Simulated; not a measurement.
What PBE and CCSD(T) cost for Ta2P2

Ta2P2 has 4 atoms, and is taken here as neutral and with spin multiplicity 1. A run at the CCSD(T)/def2-TZVPP level (196 basis functions) took 44 s, on 4 threads of an Arm Neoverse V1, building on an earlier run. Every run below took under a minute.

Neighbour distances: Ta–Ta 2.31 Å, Ta–P 2.40 Å, P–P 2.41 Å. Single points, computed with an electronic-structure code. Settings: no search from other starts; core potential; started from an earlier run. Each run used 4 threads of an Arm Neoverse V1.

Method        Basis                       Energy (hartree)  Correlation energy (hartree)  HOMO–LUMO gap (eV)  Wall time  Notes
LDA           def2-TZVP (154 functions)   −794.02274        –                             1.00                1.0 s
PBE-D4        def2-TZVP (154 functions)   −796.49086        –                             1.11                1.8 s
r²SCAN-D4     def2-TZVP (154 functions)   −796.71573        –                             1.49                4.7 s
CAM-B3LYP-D4  def2-TZVP (154 functions)   −796.57515        –                             4.39                3.1 s
PBE0-D4       def2-TZVP (154 functions)   −796.43228        –                             2.61                2.5 s
r²SCANh-D4    def2-TZVP (154 functions)   −796.66390        –                             2.04                5.5 s
B2PLYP        def2-TZVP (154 functions)   −796.23083        –                             –                   5.5 s      10 frozen orbitals
MP2           def2-TZVP (154 functions)   −795.23905        −1.10303                      –                   2.4 s      10 frozen orbitals
RPA@PBE       def2-TZVP (154 functions)   −795.51575        −1.44504                      –                   4.4 s      10 frozen orbitals
CCSD(T)       def2-TZVPP (196 functions)  −795.32968        −1.18939                      –                   44 s       10 frozen orbitals

No ratio to PBE-D4/def2-TZVP is drawn for the higher levels, because of different settings or a start from an earlier run.

The CCSD(T)/def2-TZVPP run was launched with:
    dft run in.yaml --threads 4 --pin off --events-out ev --progress --plain --max-ram 3916MiB

Each time is the wall time of a single run on a shared host, where other jobs can slow it. The program was a development build of December 2026, and later builds may differ in speed. The results hold for the settings shown, and need not be converged.
